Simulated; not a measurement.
# How long does PBE0 take for PtO2?

PtO2 has 3 atoms, and is taken here with a charge of +1 and with spin multiplicity 2. A run at the PBE0-D4/def2-SVP level (60 basis functions) finished in 31 s, on 2 threads of an Intel Xeon at 2.5 GHz (Skylake/Cascade Lake). Every run below took under five minutes.

Neighbour distances: Pt–O 1.71 to 1.74 Å. Single points, run with an electronic-structure code. Settings: unrestricted; core potential. Hardware for each run: 2 threads of an Intel Xeon at 2.5 GHz (Skylake/Cascade Lake).

| Method | Basis | Energy (hartree) | Wall time | Notes |
| --- | --- | --- | --- | --- |
| LDA | def2-TZVPP | −268.16433 | 14 s |  |
| PBE-D4 | def2-TZVPP | −269.30005 | 20 s |  |
| r²SCAN-D4 | def2-TZVPP | −269.36152 | 35 s |  |
| B3LYP-D4 | def2-TZVPP | −269.39968 | 62 s |  |
| PBE0-D4 | def2-SVP (60 functions) | −268.97827 | 31 s |  |
| ωB97M-V | def2-TZVPP | −269.20911 | 3.0 min |  |
| B2PLYP | def2-TZVPP | −269.11270 | 1.8 min | 2 frozen orbitals |

No ratio to PBE-D4/def2-TZVPP is drawn for the higher levels, because of different settings or searches for a lower state. ⟨S²⟩ of the unrestricted determinant reaches 2.22, against 0.75 for a pure spin state.

The PBE0-D4/def2-SVP run was launched with `dft run input.yaml --threads 2 --pin off --max-ram 5120MiB --backend cpu --events-out ev --progress --plain --runs-dir out`.

Each time is the wall time of a single run on a shared host, where other jobs can slow it. The program was a development build of December 2026, and later builds may differ in speed. Unless noted, its times include a search for a lower state from other starts. Results belong to these settings; their convergence is not shown here.
